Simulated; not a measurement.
# The cost of calculations on C8H10O

C8H10O has 19 atoms, and is taken here with a charge of −1 and with spin multiplicity 2. A run at the PBE0/def2-SVPD level (263 basis functions) took 39 s, on 4 threads of an Arm Neoverse V1. Every run below took under a minute.

Neighbour distances: C–O 1.36 Å, C–C 1.39 to 1.50 Å, O–H 0.96 Å, C–H 1.08 to 1.09 Å. Single point, computed with an electronic-structure code. Settings: cc-pVDZ (176 functions); unrestricted. LC-ωPBE took 21 s on 2 threads of an AMD EPYC 7R13 (Zen 3). Result: energy −385.79532 hartree.

Another geometry was used too. Neighbour distances: C–O 1.36 Å, C–C 1.40 to 1.51 Å, O–H 0.98 Å, C–H 1.10 to 1.11 Å. Single point, run with an electronic-structure code. Settings: def2-SVPD (263 functions); unrestricted; no search from other starts. PBE0 took 39 s on 4 threads of an Arm Neoverse V1. Result: energy −385.34486 hartree.

The PBE0/def2-SVPD run was launched with `dft run input.yaml --threads 4 --pin off --max-ram 8700MiB --events-out events.jsonl --progress --plain --runs-dir runs`.

Each time is the wall time of a single run on a shared host, where other jobs can slow it. The times of the program are those of a development build of December 2026. Unless noted, its times include a search for a lower state from other starts. The results hold for the settings shown, and need not be converged.
